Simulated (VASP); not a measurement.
# How long does r²SCAN take for Sr8ZrTi7O24?

The system is a periodic cell of composition Sr8ZrTi7O24. A run at the r²SCAN level (40 atoms, 1×1×1 shifted k mesh) finished in 22 min in VASP, with 1 MPI rank on an Intel Xeon Platinum 8488C (Sapphire Rapids).

Cell: 40 atoms, edges of 7.843 Å, angles of 90°, 12.06 Å³ per atom. Single points with forces and stress, run with VASP 6.6.1. Settings: plane waves to 520 eV with PAW (O, Sr_sv, Ti_sv, Zr_sv); a 1×1×1 shifted k mesh; no spin polarisation; symmetry off. Hardware for each run: 1 MPI rank on an Intel Xeon Platinum 8488C (Sapphire Rapids).
- PBEsol: 12 min; gap 2.86 eV, pressure 0.8 GPa, largest force 0.155 eV/Å
- r²SCAN: 22 min; gap 3.30 eV, pressure 3.4 GPa, largest force 0.238 eV/Å

At the same numerical settings on the same kind of machine, r²SCAN took about 1.9 times as long as PBEsol. The gap is 0.44 eV wider with r²SCAN than with PBEsol. The time of r²SCAN includes a first step with PBE, which took 8.4 min.

Each step of the r²SCAN run was launched with `mpirun -np 1 vasp_std > vasp.out`.

Each time is the wall time of a single run on a shared host, where other jobs can slow it. Gaps are read on the k mesh, which can miss the band edges. The 1×1×1 mesh is coarse, and a denser one would cost more. The results hold for the settings shown, and need not be converged.
